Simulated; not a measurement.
# MgHOCl at 2 levels of theory: results, times and hardware

MgHOCl has 4 atoms, and is taken here as neutral and with spin multiplicity 1. A run at the r²SCAN-D4/def2-SVP level (55 basis functions) took 0.99 s, on 2 threads of an Arm Neoverse V1. Every run below took under ten seconds.

Neighbour distances: O–Cl 1.66 Å, Mg–O 1.69 Å, Mg–H 1.52 Å. Single points, computed with an electronic-structure code. Each one ran with 2 threads of an Arm Neoverse V1.

| Method | Basis | Energy (hartree) | HOMO–LUMO gap (eV) | Wall time | Notes |
| --- | --- | --- | --- | --- | --- |
| r²SCAN-D4 | def2-SVP (55 functions) | −735.67621 | 4.15 | 0.99 s | no search from other starts |
| HF | STO-3G (24 functions) | −726.06803 | – | 0.08 s |  |

No ratio is drawn from the two times, since the runs differ in settings.

The r²SCAN-D4/def2-SVP run was launched with `dft run input.yaml --threads 2 --pin off --max-ram 5220MiB --events-out events.jsonl --progress --plain --runs-dir runs`.

Each time is the wall time of a single run on a host shared with other jobs, which makes it rough. The times of the program are those of a development build of December 2026. Unless noted, its times include a search for a lower state from other starts. Results belong to these settings; their convergence is not shown here.
